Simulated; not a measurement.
InSnSiH2F: results and run times by method

InSnSiH2F has 6 atoms, and is taken here as neutral and with spin multiplicity 1. A run at the r²SCAN-D4/def2-SVP level (94 basis functions) needed 3.9 s, on 1 thread of an Intel Xeon Platinum 8259CL (Cascade Lake). Every run below took under ten seconds.

Neighbour distances: Sn–Si 2.98 Å, In–Si 2.98 Å, Sn–F 2.14 Å. No bond of normal length joins InSnSiF, H and H, which come within 2.43 Å. Single points, run with an electronic-structure code. Each run used 1 thread of an Intel Xeon Platinum 8259CL (Cascade Lake).

Method     Basis                    Energy (hartree)  HOMO–LUMO gap (eV)  Wall time  Notes
r²SCAN-D4  def2-SVP (94 functions)  −794.76054        0.61                3.9 s      no search from other starts; core potential
HF         STO-3G (70 functions)    −12030.57599      –                   6.3 s

No ratio is drawn from the two times, since the runs differ in settings.

The r²SCAN-D4/def2-SVP run was launched with:
    dft run input.yaml --threads 1 --pin off --max-ram 2610MiB --events-out events.jsonl --progress --plain --runs-dir runs

Times are wall-clock times, each measured once on a shared host, where other jobs can slow it. The times of the program are those of a development build of December 2026. Unless noted, its times include a search for a lower state from other starts. Results belong to these settings; their convergence is not shown here.
